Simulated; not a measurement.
# Cu16In13Ga3Se32 at 2 levels of theory: results, times and hardware

The system is a periodic cell of composition Cu16In13Ga3Se32. A run at the HSE06 level (64 atoms, 1×1×1 k mesh) finished in 71 s, on one NVIDIA GB300 GPU and 8 threads of an Arm Neoverse V2. Every run below took under five minutes.

Cell: 64 atoms, space group P1, edges of 11.449, 11.443 and 11.512 Å, angles of 90°, 23.56 Å³ per atom. Single points with forces, populations and analysis of states, computed with an electronic-structure code. Settings: a 1×1×1 k mesh; no spin polarisation. Hardware for each run: one NVIDIA GB300 GPU and 8 threads of an Arm Neoverse V2.

| Method | Basis | Gap (eV) | Largest force (eV/Å) | Wall time |
| --- | --- | --- | --- | --- |
| r²SCAN | PAW, 500 eV | 0.11 | 0.384 | 7.2 s |
| HSE06 | PAW, 420 eV | 0.88 | 0.648 | 71 s |

No cost ratio is given, since the runs differ in settings.

The HSE06 run was launched with `dft run in.yaml --threads 8 --pin off --max-ram 118750MiB --runs-dir r --events-out ev --progress --plain --backend cuda --devices 0,`.

Each time is the wall time of a single run on a host shared with other jobs, which makes it rough. Other jobs may have used the GPU too. The times of the program are those of a development build of December 2026. Gaps are read on the k mesh, which can miss the band edges. The results hold for the settings shown, and need not be converged.
